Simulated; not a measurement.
# How long does PBE0 take for SiH4S2?

SiH4S2 has 7 atoms, and is taken here as neutral and with spin multiplicity 3, which need not be its ground state. A run at the PBE0-D4/def2-TZVP level (135 basis functions) needed 6.5 s, on 4 threads of an Arm Neoverse V1.

Neighbour distances: Si–S 2.14 Å, S–H 1.35 Å, Si–H 1.48 Å. Single points, computed with an electronic-structure code. Settings: def2-TZVP (135 functions); unrestricted; no search from other starts. Each run used 4 threads of an Arm Neoverse V1.

| Method | Energy (hartree) | Wall time | Notes |
| --- | --- | --- | --- |
| PBE-D4 | −1087.69355 | 1.9 s | started from an earlier run |
| r²SCAN-D4 | −1088.09656 | 8.5 s | started from an earlier run |
| PBE0-D4 | −1087.77343 | 6.5 s |  |

No ratio to PBE-D4 is drawn for r²SCAN-D4 or PBE0-D4, because of different settings or a start from an earlier run.

The PBE0-D4 run was launched with `dft run in.yaml --threads 4 --pin off --events-out ev --progress --plain --max-ram 3916MiB`.

Times are wall-clock times, each measured once on a shared host, where other jobs can slow it. The program was a development build of December 2026, and later builds may differ in speed. Results belong to these settings; their convergence is not shown here.
